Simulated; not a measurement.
# C3H6Al2 at 3 levels of theory: results, times and hardware

C3H6Al2 has 11 atoms, and is taken here as neutral and with spin multiplicity 1. A run at the CCSD(T)/def2-SVP level (108 basis functions) needed 6.9 s, on 2 threads of an Arm Neoverse V2. Every run below took under ten seconds.

Neighbour distances: Al–C 1.93 to 2.29 Å, C–C 1.37 to 1.53 Å, Al–H 1.59 Å, C–H 1.10 to 1.11 Å. Single points, computed with an electronic-structure code. Each run used 2 threads of an Arm Neoverse V2.

| Method | Basis | Energy (hartree) | Correlation energy (hartree) | Wall time | Notes |
| --- | --- | --- | --- | --- | --- |
| MP2 | def2-TZVPP (261 functions) | −601.56400 | −0.63673 | 7.2 s | 13 frozen orbitals |
| CCSD(T) | def2-SVP (108 functions) | −601.22485 | −0.59297 | 6.9 s | 13 frozen orbitals |

No ratio is drawn from the two times, since the runs differ in settings.

Another geometry was used too. Neighbour distances: Al–C 1.98 to 2.31 Å, C–C 1.37 to 1.52 Å, Al–H 1.55 to 1.56 Å, C–H 1.09 to 1.10 Å. Single point, run with an electronic-structure code. Settings: def2-SVP (108 functions); no search from other starts. r²SCAN-D4 took 2.4 s on 2 threads of an Arm Neoverse V2. Result: energy −602.34415 hartree.

The CCSD(T)/def2-SVP run was launched with `dft run input.yaml --threads 2 --pin off --max-ram 4350MiB --events-out events.jsonl --progress --plain --runs-dir runs`.

Times are wall-clock times, each measured once on a shared host, where other jobs can slow it. The program was a development build of December 2026, and later builds may differ in speed. Unless noted, its times include a search for a lower state from other starts. Results belong to these settings; their convergence is not shown here.
